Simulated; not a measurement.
# CH7BO2SSi at 8 levels of theory: results, times and hardware

CH7BO2SSi (SMILES C[SiH2]SB(O)O) has 13 atoms, and is taken here as neutral and with spin multiplicity 1. A run at the CCSD(T)/def2-TZVPP level (306 basis functions) took 8.5 s, on one NVIDIA H100 GPU and 2 threads of an AMD EPYC 7R13 (Zen 3).

Neighbour distances include: Si–S 2.15 Å, B–S 1.83 Å, Si–C 1.86 Å, B–O 1.36 Å. Single points, run with an electronic-structure code. Each run used one NVIDIA H100 GPU and 2 threads of an AMD EPYC 7R13 (Zen 3).

| Method | Basis | Energy (hartree) | Correlation energy (hartree) | HOMO–LUMO gap (eV) | Dipole (D) | Wall time | Notes |
| --- | --- | --- | --- | --- | --- | --- | --- |
| PBE-D4 | def2-TZVPP (306 functions) | −905.02393 | – | 5.72 | 1.29 | 3.8 s | also forces |
| r²SCAN-D4 | def2-TZVPP (306 functions) | −905.43379 | – | 6.52 | 1.31 | 4.7 s | also forces |
| B3LYP-D4 | def2-TZVPP (306 functions) | −905.66219 | – | 7.25 | 1.20 | 5.0 s | also forces |
| PBE0-D4 | def2-TZVPP (306 functions) | −905.10057 | – | 7.81 | – | 3.9 s |  |
| ωB97X-V | def2-TZVPP (306 functions) | −905.42401 | – | 12.06 | – | 6.5 s |  |
| B2PLYP | def2-TZVPP (306 functions) | −905.18915 | – | – | – | 4.3 s | 14 frozen orbitals |
| MP2 | def2-QZVPP (578 functions) | −904.28619 | −1.13472 | – | – | 5.5 s | 14 frozen orbitals |
| CCSD(T) | def2-TZVPP (306 functions) | −904.26749 | −1.14629 | – | – | 8.5 s | 14 frozen orbitals |

No ratio to PBE-D4/def2-TZVPP is drawn for the higher levels, because of different settings or a GPU on a shared host.

The CCSD(T)/def2-TZVPP run was launched with `dft run in.yaml --threads 2 --pin off --events-out ev --progress --plain --max-ram 22528MiB --backend cuda --devices 0, --max-vram 18GiB`.

Each time is the wall time of a single run on a host shared with other jobs, which makes it rough. Other jobs may have used the GPU too. The program was a development build of December 2026, and later builds may differ in speed. Unless noted, its times include a search for a lower state from other starts. Results belong to these settings; their convergence is not shown here.
